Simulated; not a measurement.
# What B97 and PBE0 cost for C2H5BrSn

C2H5BrSn has 9 atoms, and is taken here with a charge of −1 and with spin multiplicity 2. A run at the PBE0/def2-TZVPD level (232 basis functions) took 9.3 s, on 2 threads of an Intel Xeon Platinum 8375C (Ice Lake). Every run below took under ten seconds.

Neighbour distances: Sn–Br 2.55 Å, Sn–C 2.21 Å, C–C 1.52 Å, C–H 1.10 to 1.11 Å. Single point, computed with an electronic-structure code. Settings: def2-TZVPD (232 functions); unrestricted; no search from other starts; core potential. PBE0 took 9.3 s on 2 threads of an Intel Xeon Platinum 8375C (Ice Lake). Result: energy −2867.41023 hartree.

Another geometry was used too. Neighbour distances: Sn–Br 2.54 Å, Sn–C 2.19 Å, C–C 1.52 Å, C–H 1.09 to 1.10 Å. Single point, computed with an electronic-structure code. Settings: def2-mTZVP (125 functions); restricted open-shell; core potential. B97 took 2.2 s on 4 threads of an Intel Xeon 6975P-C (Granite Rapids). Result: energy −2867.65669 hartree.

The PBE0/def2-TZVPD run was launched with `dft run input.yaml --threads 2 --pin off --max-ram 4350MiB --events-out events.jsonl --progress --plain --runs-dir runs`.

Each time is the wall time of a single run on a shared host, where other jobs can slow it. The times of the program are those of a development build of December 2026. Unless noted, its times include a search for a lower state from other starts. The results hold for the settings shown, and need not be converged.
